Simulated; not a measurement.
# Timings for NaAuO2: PBE, HSE06 and more

The system is a crystal of composition NaAuO2. A run at the HSE06 level (4 atoms, 6×6×4 k mesh) took 91 s, on 2 threads of an Arm Neoverse V2. Every run below took under five minutes.

Cell: 4 atoms, space group C2/m, edges of 3.611, 3.611 and 6.129 Å, angles of 115.6°, 115.6° and 49.4°, 13.34 Å³ per atom. Single points with forces and stress, computed with an electronic-structure code. Settings: no spin polarisation.

| Method | Basis | k mesh | Gap (eV) | Pressure (GPa) | Largest force (eV/Å) | Wall time | Hardware | Notes |
| --- | --- | --- | --- | --- | --- | --- | --- | --- |
| PBE | PAW, 420 eV | 6×6×4 | 1.37 | 4.6 | 0.238 | 1.8 s | 4 threads, Arm Neoverse N1 |  |
| r²SCAN | PAW, 500 eV | 8×8×4 | 1.72 | 0.0 | 0.002 | 5.0 s | 2 threads, Arm Neoverse V2 |  |
| HF | PAW, 420 eV | 6×6×4 | 12.35 | −4.6 | 1.423 | 1.9 min | 2 threads, Arm Neoverse V2 | also bands on a path and fields on a grid |
| HSE06 | PAW, 420 eV | 6×6×4 | 3.08 | −1.3 | 0.476 | 91 s | 2 threads, Arm Neoverse V2 | also bands on a path |
| PBE0 | PAW, 420 eV | 6×6×4 | 3.85 | −1.4 | 0.477 | 89 s | 2 threads, Arm Neoverse V2 | also bands on a path |

No ratio to PBE is drawn for r²SCAN, HSE06 or PBE0, since the runs differ in hardware and settings. The gap is 1.71 eV wider with HSE06 than with PBE.

The starting cell is the same as above. Relaxation of cell and atoms, run with an electronic-structure code. Settings: plane waves to 420 eV with PAW; a 6×6×4 k mesh; no spin polarisation. HSE06 took 3.6 min on 2 threads of an Arm Neoverse V2. Result: relaxed volume 13.58 Å³/atom, gap 3.16 eV.

Starting cell: 4 atoms, space group C2/m, edges of 3.744, 3.744 and 6.239 Å, angles of 116.6°, 116.6° and 48.1°, 14.18 Å³ per atom. Relaxations of cell and atoms, run with an electronic-structure code. Settings: an 8×8×4 k mesh; no spin polarisation. Hardware for each run: 2 threads of an Arm Neoverse V2.

| Method | Basis | Relaxed volume (Å³/atom) | Gap (eV) | Wall time |
| --- | --- | --- | --- | --- |
| LDA | PAW, 420 eV | 12.64 | 1.35 | 18 s |
| r²SCAN | PAW, 500 eV | 13.34 | 1.72 | 26 s |

No ratio is drawn from the two times, since the runs differ in settings.

The HSE06 (single point) run was launched with `dft run input.yaml --threads 2 --pin off --max-ram 2211MiB --backend cpu --events-out ev --progress --plain --runs-dir out`.

Each time is the wall time of a single run on a host shared with other jobs, which makes it rough. The program was a development build of December 2026, and later builds may differ in speed. Gaps are read on the k mesh, which can miss the band edges. Results belong to these settings; their convergence is not shown here.
